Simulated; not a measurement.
# The cost of calculations on Li4TeSe

The system is a periodic cell of composition Li4TeSe. A run at the HSE06 level (96 atoms, 1×1×1 k mesh) finished in 36 s, on one NVIDIA GB200 GPU and 8 threads of an Arm Neoverse V2. Every run below took under a minute.

Cell: 96 atoms, space group Cm, edges of 12.399 Å, angles of 90°, 19.86 Å³ per atom. Single point with forces, populations and analysis of states, computed with an electronic-structure code. Settings: plane waves to 420 eV with PAW; a 1×1×1 k mesh; no spin polarisation. HSE06 took 36 s on one NVIDIA GB200 GPU and 8 threads of an Arm Neoverse V2. Result: gap 3.22 eV, largest force 0.012 eV/Å.

Starting cell: 96 atoms, space group P1, edges of 12.389 Å, angles of 90°, 19.81 Å³ per atom. Relaxation of the atoms and part of the cell, run with an electronic-structure code. Further output: populations. Settings: plane waves to 420 eV with PAW; a 1×1×1 shifted k mesh; no spin polarisation; symmetry off. PBEsol took 6.2 s on one NVIDIA GB200 GPU and 8 threads of an Arm Neoverse V2. Result: relaxed volume 19.86 Å³/atom, gap 2.90 eV.

The HSE06 run was launched with `dft run in.yaml --threads 8 --pin off --max-ram 118750MiB --runs-dir r --events-out ev --progress --plain --backend cuda --devices 0, --max-vram 170GiB`.

Each time is the wall time of a single run on a host shared with other jobs, which makes it rough. Other jobs may have used the GPU too. The program was a development build of December 2026, and later builds may differ in speed. Gaps are read on the k mesh, which can miss the band edges. Results belong to these settings; their convergence is not shown here.
